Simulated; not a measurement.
# How long does CCSD(T) take for AlB2H5O?

AlB2H5O has 9 atoms, and is taken here as neutral and with spin multiplicity 1. A run at the CCSD(T)/def2-TZVPP level (205 basis functions) took 47 s, on 2 threads of an Intel Xeon Platinum 8259CL (Cascade Lake). Every run below took under a minute.

Neighbour distances include: Al–B 2.18 to 2.20 Å, B–O 1.58 Å, B–B 1.58 Å, O–H 0.97 Å. Single points, run with an electronic-structure code. Settings: def2-TZVPP (205 functions). Each one ran with 2 threads of an Intel Xeon Platinum 8259CL (Cascade Lake).

| Method | Energy (hartree) | Correlation energy (hartree) | HOMO–LUMO gap (eV) | Wall time | Notes |
| --- | --- | --- | --- | --- | --- |
| PBE-D4 | −370.04898 | – | – | 2.5 s |  |
| r²SCAN-D4 | −370.24278 | – | – | 4.5 s |  |
| B3LYP-D4 | −370.38827 | – | – | 3.4 s |  |
| PBE0-D4 | −370.08177 | – | 4.42 | 3.4 s |  |
| ωB97M-V | −370.27104 | – | – | 9.5 s |  |
| CCSD(T) | −369.63593 | −0.62010 | – | 47 s | 8 frozen orbitals |

On like hardware and at like settings, r²SCAN-D4 took about 1.8 times as long as PBE-D4, ωB97M-V about 3.9 times and CCSD(T) about 19 times.

The CCSD(T) run was launched with `dft run in.yaml --threads 2 --pin off --events-out ev --progress --plain --max-ram 4352MiB`.

Times are wall-clock times, each measured once on a host shared with other jobs, which makes it rough. The program was a development build of December 2026, and later builds may differ in speed. Unless noted, its times include a search for a lower state from other starts. The results hold for the settings shown, and need not be converged.
